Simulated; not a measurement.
The cost of calculations on C4H14InN

C4H14InN has 20 atoms, and is taken here as neutral and with spin multiplicity 1. A run at the CCSD/def2-SVP level (166 basis functions) took 59 s, on 4 threads of an Arm Neoverse V2.

Neighbour distances include: In–N 2.40 Å, C–N 1.49 Å, C–C 1.53 Å, In–H 1.74 Å. Single points, run with an electronic-structure code. Settings: def2-TZVP (289 functions); no search from other starts; core potential; started from an earlier run. Each run used 4 threads of an Arm Neoverse V2.

Method     Energy (hartree)  Correlation energy (hartree)  HOMO–LUMO gap (eV)  Wall time  Notes
BLYP-D4    −405.65986        –                             5.03                4.4 s
revPBE-D4  −405.83213        –                             5.16                4.4 s
r²SCAN-D4  −405.74690        –                             5.86                8.5 s
HSE06-D4   −405.53634        –                             6.24                7.0 s
PBE0-D4    −405.55298        –                             7.00                7.0 s
MP2        −404.55109        −1.20894                      –                   8.0 s      9 frozen orbitals
RPA@PBE    −405.24043        −1.97153                      –                   15 s       9 frozen orbitals

No ratio to BLYP-D4 is drawn for the higher levels, because of a start from an earlier run.

Another geometry was used too. Neighbour distances include: C–N 1.24 Å, C–C 1.66 to 1.77 Å, In–H 1.48 to 1.77 Å, N–H 0.91 Å. No bond of normal length joins its 7 pieces, which come within 1.33 Å. The geometry need not be a minimum. Single point, run with an electronic-structure code. Settings: def2-SVP (166 functions); core potential. CCSD (no frozen orbitals) took 59 s on 4 threads of an Arm Neoverse V2. Result: energy −403.63461 hartree, correlation energy −1.02313 hartree.

The CCSD/def2-SVP run was launched with:
    dft run in.yaml --threads 4 --pin off --events-out ev --progress --plain --max-ram 4787MiB

Times are wall-clock times, each measured once on a host shared with other jobs, which makes it rough. The program was a development build of December 2026, and later builds may differ in speed. Unless noted, its times include a search for a lower state from other starts. Results belong to these settings; their convergence is not shown here.
